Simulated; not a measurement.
# C5H3FN2Se: results and run times by method

C5H3FN2Se (SMILES CC#Cc1nc(F)n[se]1) has 12 atoms, and is taken here as neutral and with spin multiplicity 1. A run at the r²SCAN-D4/def2-SVP level (159 basis functions) took 2.7 s, on 4 threads of an Arm Neoverse V1. Every run below took under ten seconds.

Neighbour distances include: N–Se 1.77 Å, C–Se 1.92 Å, C–F 1.32 Å, C–N 1.30 to 1.34 Å. Single points, run with an electronic-structure code. Each one ran with 4 threads of an Arm Neoverse V1.
- r²SCAN-D4 (def2-SVP, 159 functions; no search from other starts): 2.7 s; energy −2802.35353 hartree
- HF (STO-3G, 61 functions): 0.36 s; energy −2767.73955 hartree

No ratio is drawn from the two times, since the runs differ in settings.

The r²SCAN-D4/def2-SVP run was launched with `dft run input.yaml --threads 4 --pin off --max-ram 7830MiB --events-out events.jsonl --progress --plain --runs-dir runs`.

Times are wall-clock times, each measured once on a shared host, where other jobs can slow it. The program was a development build of December 2026, and later builds may differ in speed. Unless noted, its times include a search for a lower state from other starts. The results hold for the settings shown, and need not be converged.
